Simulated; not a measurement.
What r²SCAN and CCSD(T) cost for C2H8BCaO

C2H8BCaO has 13 atoms, and is taken here with a charge of +1 and with spin multiplicity 1. A run at the CCSD(T)/def2-SVP level (120 basis functions) finished in 15 s, on 2 threads of an Arm Neoverse V2.

Neighbour distances include: Ca–O 2.26 Å, Ca–C 2.79 Å, B–O 1.23 Å, B–C 1.52 Å. Single points, run with an electronic-structure code. Each run used 2 threads of an Arm Neoverse V2.

Method   Basis                       Energy (hartree)  Correlation energy (hartree)  HOMO–LUMO gap (eV)  Wall time  Notes
PBE0     def2-TZVPD (259 functions)  −858.23141        –                             4.84                8.1 s      also forces
MP2      def2-TZVPP (272 functions)  −857.57515        −0.89412                      –                   5.4 s      9 frozen orbitals
CCSD(T)  def2-SVP (120 functions)    −857.15104        −0.76119                      –                   15 s       9 frozen orbitals

No ratio to PBE0/def2-TZVPD is drawn for MP2/def2-TZVPP or CCSD(T)/def2-SVP, since the runs differ in settings.

Another geometry was used too. Neighbour distances include: Ca–O 2.14 Å, Ca–C 2.98 Å, B–O 1.20 Å, B–C 1.52 Å. Single point, computed with an electronic-structure code. Settings: def2-SVP (120 functions); no search from other starts. r²SCAN-D4 took 2.3 s on 2 threads of an Arm Neoverse V2. Result: energy −858.17609 hartree.

The CCSD(T)/def2-SVP run was launched with:
    dft run input.yaml --threads 2 --pin off --max-ram 4350MiB --events-out events.jsonl --progress --plain --runs-dir runs

Each time is the wall time of a single run on a shared host, where other jobs can slow it. The program was a development build of December 2026, and later builds may differ in speed. Unless noted, its times include a search for a lower state from other starts. Results belong to these settings; their convergence is not shown here.
